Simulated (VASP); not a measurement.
# The cost of calculations on Lu3Al

The system is a crystal of composition Lu3Al. A run at the r²SCAN level (4 atoms, 8×8×8 k mesh) needed 8.5 min in VASP, with 1 MPI rank on an Intel Xeon.

Cell: 4 atoms, space group Pm-3m, edges of 4.627 Å, angles of 90°, 24.76 Å³ per atom. Single points, computed with VASP 6.6.1. Settings: no spin polarisation. Hardware for each run: 1 MPI rank on an Intel Xeon.

| Method | Basis | k mesh | Gap (eV) | Pressure (GPa) | Wall time |
| --- | --- | --- | --- | --- | --- |
| LDA | PAW (Al, Lu), 600 eV | 8×8×8 | none | −4.4 | 2.5 min |
| PBEsol | PAW (Al, Lu), 600 eV | 5×5×5 | none | −1.8 | 47 s |
| r²SCAN | PAW (Al, Lu), 660 eV | 8×8×8 | none | 0.2 | 8.5 min |

No ratio to LDA is drawn for r²SCAN, since the runs differ in settings. The time of r²SCAN includes a first step with PBE, which took 2.9 min.

Each step of the r²SCAN run was launched with `mpirun -np 1 vasp_std > vasp.out`.

Times are wall-clock times, each measured once on a shared host, where other jobs can slow it. The results hold for the settings shown, and need not be converged.
